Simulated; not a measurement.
# How long does r²SCAN take for GeSiH4OCl2?

GeSiH4OCl2 has 9 atoms, and is taken here as neutral and with spin multiplicity 1. A run at the r²SCAN-D4/def2-SVP level (120 basis functions) needed 2.4 s, on 2 threads of an Intel Xeon Platinum 8259CL (Cascade Lake). Every run below took under ten seconds.

Neighbour distances: Ge–Cl 2.18 to 2.22 Å, Si–O 1.65 Å, Si–H 1.46 Å, O–H 0.96 Å. No bond of normal length joins GeCl2 and SiH4O, which come within 2.45 Å. Single points, computed with an electronic-structure code. Each one ran with 2 threads of an Intel Xeon Platinum 8259CL (Cascade Lake).
- r²SCAN-D4 (def2-SVP, 120 functions; no search from other starts): 2.4 s; energy −3363.82291 hartree, HOMO–LUMO gap 4.28 eV
- HF (STO-3G, 54 functions): 0.59 s; energy −3322.80859 hartree

No cost ratio is given, since the runs differ in settings.

The r²SCAN-D4/def2-SVP run was launched with `dft run input.yaml --threads 2 --pin off --max-ram 4350MiB --events-out events.jsonl --progress --plain --runs-dir runs`.

Each time is the wall time of a single run on a shared host, where other jobs can slow it. The times of the program are those of a development build of December 2026. Unless noted, its times include a search for a lower state from other starts. The results hold for the settings shown, and need not be converged.
